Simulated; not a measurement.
# What PBE and r²SCAN cost for Li2ZrW3In2

The system is a crystal of composition Li2ZrW3In2. A run at the r²SCAN level (8 atoms, 10×10×4 k mesh) took 63 s, on 1 thread of an Intel Xeon Platinum 8259CL (Cascade Lake). Every run below took under five minutes.

Cell: 8 atoms, space group P4/mmm, edges of 3.188, 3.188 and 13.894 Å, angles of 90°, 17.65 Å³ per atom. Single points with forces and stress, run with an electronic-structure code. Settings: a 10×10×4 k mesh; no spin polarisation. Hardware for each run: 1 thread of an Intel Xeon Platinum 8259CL (Cascade Lake).

| Method | Basis | Gap (eV) | Pressure (GPa) | Largest force (eV/Å) | Wall time | Notes |
| --- | --- | --- | --- | --- | --- | --- |
| PBE | PAW, 420 eV | none | 0.0 | 0.006 | 3.3 min | also bands on a path, DOS, Bader charges, populations and fields on a grid |
| r²SCAN | PAW, 500 eV | none | −2.1 | 0.276 | 63 s |  |

No cost ratio is given, since the runs differ in settings.

The r²SCAN run was launched with `dft run input.yaml --threads 1 --pin off --max-ram 2560MiB --backend cpu --events-out ev --progress --plain --runs-dir out`.

Each time is the wall time of a single run on a host shared with other jobs, which makes it rough. The program was a development build of December 2026, and later builds may differ in speed. Results belong to these settings; their convergence is not shown here.
